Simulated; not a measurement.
# In2H4O2Cl2 at 8 levels of theory: results, times and hardware

In2H4O2Cl2 has 10 atoms, and is taken here with a charge of +1 and with spin multiplicity 2. A run at the CCSD(T)/def2-TZVPP level (302 basis functions) finished in 80 s, on one NVIDIA H100 GPU and 2 threads of an AMD EPYC 7R13 (Zen 3). Every run below took under five minutes.

Neighbour distances include: In–In 3.29 Å, In–Cl 2.33 Å, In–O 2.14 Å, In–H 1.69 Å. Single points, computed with an electronic-structure code. Settings: unrestricted; core potential. Each one ran with one NVIDIA H100 GPU and 2 threads of an AMD EPYC 7R13 (Zen 3).

| Method | Basis | Energy (hartree) | Correlation energy (hartree) | Wall time | Notes |
| --- | --- | --- | --- | --- | --- |
| PBE-D4 | def2-TZVPP (302 functions) | −1452.93327 | – | 23 s |  |
| r²SCAN-D4 | def2-TZVPP (302 functions) | −1453.47264 | – | 18 s |  |
| B3LYP-D4 | def2-TZVPP (302 functions) | −1453.62397 | – | 23 s |  |
| PBE0-D4 | def2-TZVPP (302 functions) | −1452.98367 | – | 18 s |  |
| ωB97M-V | def2-TZVPP (302 functions) | −1453.22630 | – | 28 s |  |
| B2PLYP | def2-TZVPP (302 functions) | −1452.65030 | – | 28 s | 20 frozen orbitals |
| MP2 | def2-QZVPP (538 functions) | −1451.30331 | −1.86124 | 58 s | 20 frozen orbitals |
| CCSD(T) | def2-TZVPP (302 functions) | −1450.89965 | −1.49476 | 80 s | 20 frozen orbitals |

No ratio to PBE-D4/def2-TZVPP is drawn for the higher levels, because of different settings or searches for a lower state. A busy host probably lengthened several of these runs.

The CCSD(T)/def2-TZVPP run was launched with `dft run in.yaml --threads 2 --pin off --events-out ev --progress --plain --max-ram 32768MiB --backend cuda --devices 0, --max-vram 18GiB`.

Times are wall-clock times, each measured once on a shared host, where other jobs can slow it. Other jobs may have used the GPU too. The times of the program are those of a development build of December 2026. Unless noted, its times include a search for a lower state from other starts. The results hold for the settings shown, and need not be converged.
